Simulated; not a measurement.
# Timings for W30ZnS64: r²SCAN and HSE06

The system is a supercell of composition W30ZnS64 with a charge of −4 per cell. A run at the HSE06 level (95 atoms, 1×1×1 shifted k mesh) needed 37 s, on one NVIDIA H100 GPU and 4 threads of an AMD EPYC 7R13 (Zen 3). Every run below took under a minute.

Cell: 95 atoms, edges of 12.508, 12.508 and 12.165 Å, angles of 90°, 90° and 120°, 17.35 Å³ per atom. Single points with forces, computed with an electronic-structure code. Settings: a 1×1×1 shifted k mesh; no spin polarisation. Each run used one NVIDIA H100 GPU and 4 threads of an AMD EPYC 7R13 (Zen 3).
- r²SCAN (plane waves to 500 eV with PAW (an earlier set)): 3.9 s; gap 0.17 eV, largest force 0.314 eV/Å
- HSE06 (plane waves to 420 eV with PAW (an earlier set)): 37 s; largest force 0.550 eV/Å

No ratio is drawn from the two times, since the runs differ in settings. At one k point in this cell, the results of HSE06 may be off.

Times are wall-clock times, each measured once on a host shared with other jobs, which makes it rough. Other jobs may have used the GPU too. The times of the program are those of a development build of December 2026. Gaps lie between the cell's highest filled and lowest empty level on the k mesh. Results belong to these settings; their convergence is not shown here.
